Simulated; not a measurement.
# How long does HSE06 take for MgO?

The system is a periodic cell of composition MgO. A run at the HSE06 level (96 atoms, 1×1×1 k mesh) needed 68 s, on one NVIDIA GB300 GPU and 8 threads of an Arm Neoverse V2. Every run below took under five minutes.

Cell: 96 atoms, space group P6_3mc, edges of 9.906, 11.438 and 10.050 Å, angles of 90°, 11.86 Å³ per atom. Single points with forces, populations and analysis of states, run with an electronic-structure code. Settings: a 1×1×1 k mesh; no spin polarisation. Hardware for each run: one NVIDIA GB300 GPU and 8 threads of an Arm Neoverse V2.

| Method | Basis | Gap (eV) | Largest force (eV/Å) | Wall time |
| --- | --- | --- | --- | --- |
| r²SCAN | PAW, 500 eV | 4.15 | 0.013 | 10 s |
| HSE06 | PAW, 420 eV | 5.10 | 0.019 | 68 s |

No ratio is drawn from the two times, since the runs differ in settings.

The HSE06 run was launched with `dft run in.yaml --threads 8 --pin off --max-ram 76000MiB --runs-dir r --events-out ev --progress --plain --backend cuda --devices 0,`.

Times are wall-clock times, each measured once on a shared host, where other jobs can slow it. Other jobs may have used the GPU too. The program was a development build of December 2026, and later builds may differ in speed. Gaps are read on the k mesh, which can miss the band edges. Results belong to these settings; their convergence is not shown here.
